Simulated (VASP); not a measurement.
# Hf2Ga3: results and run times by method

The system is a periodic cell of composition Hf2Ga3. A run at the r²SCAN level (10 atoms, 3×3×2 k mesh) needed 9.0 min in VASP, with 1 MPI rank on an Intel Xeon.

Cell: 10 atoms, space group P1, edges of 5.427, 5.395 and 7.450 Å, angles of 99.4°, 100.7° and 120.6°, 17.57 Å³ per atom. Single points with forces and stress, computed with VASP 6.6.1. Settings: a 3×3×2 k mesh; no spin polarisation. Each one ran with 1 MPI rank on an Intel Xeon.
- PBE (plane waves to 500 eV with PAW (Ga_d, Hf_pv)): 2.2 min; no gap, pressure 3.2 GPa, largest force 2.071 eV/Å
- r²SCAN (plane waves to 550 eV with PAW (Ga_d, Hf_pv)): 9.0 min; no gap, pressure 0.0 GPa, largest force 2.084 eV/Å

No cost ratio is given, since the runs differ in settings. The forces show that the atoms are well away from equilibrium. The time of r²SCAN includes a first step with PBE, which took 2.6 min.

Each step of the r²SCAN run was launched with `mpirun -np 1 vasp_std > vasp.out`.

Each time is the wall time of a single run on a host shared with other jobs, which makes it rough. The 3×3×2 mesh is coarse, and a denser one would cost more. Results belong to these settings; their convergence is not shown here.
